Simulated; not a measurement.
# The cost of calculations on Cu7

Cu7 has 7 atoms, and is taken here with a charge of +1 and with spin multiplicity 1. A run at the RPA@PBE/def2-TZVP level (315 basis functions) needed 46 s, on 4 threads of an Arm Neoverse V2, building on an earlier run.

Neighbour distances: Cu–Cu 2.32 to 2.47 Å. Single points, computed with an electronic-structure code. Settings: no search from other starts. Each run used 4 threads of an Arm Neoverse V2.

| Method | Basis | Energy (hartree) | Correlation energy (hartree) | HOMO–LUMO gap (eV) | Wall time | Notes |
| --- | --- | --- | --- | --- | --- | --- |
| PBE-D4 | def2-TZVP (315 functions) | −11481.99048 | – | 1.30 | 12 s | started from an earlier run |
| r²SCAN-D4 | def2-TZVP (315 functions) | −11483.56837 | – | 1.46 | 26 s | started from an earlier run |
| HF | 6-31G (189 functions) | −11470.27866 | – | 6.14 | 8.0 s |  |
| B3LYP-D4 | 6-31G (189 functions) | −11481.76630 | – | 2.27 | 17 s |  |
| PBE0-D4 | def2-TZVP (315 functions) | −11481.91968 | – | 2.85 | 33 s | started from an earlier run |
| B2PLYP | def2-TZVP (315 functions) | −11481.50261 | – | – | 48 s | 63 frozen orbitals; started from an earlier run |
| MP2 | def2-TZVP (315 functions) | −11475.48645 | −3.10828 | – | 34 s | 63 frozen orbitals; started from an earlier run |
| RPA@PBE | def2-TZVP (315 functions) | −11475.81771 | −3.81000 | – | 46 s | 63 frozen orbitals; started from an earlier run |

On like hardware and at like settings, B3LYP-D4/6-31G took about 2.1 times as long as HF/6-31G. No ratio to HF/6-31G is drawn for the other higher levels, since the runs differ in settings.

The RPA@PBE/def2-TZVP run was launched with `dft run in.yaml --threads 4 --pin off --events-out ev --progress --plain --max-ram 4787MiB`.

Each time is the wall time of a single run on a shared host, where other jobs can slow it. The program was a development build of December 2026, and later builds may differ in speed. Results belong to these settings; their convergence is not shown here.
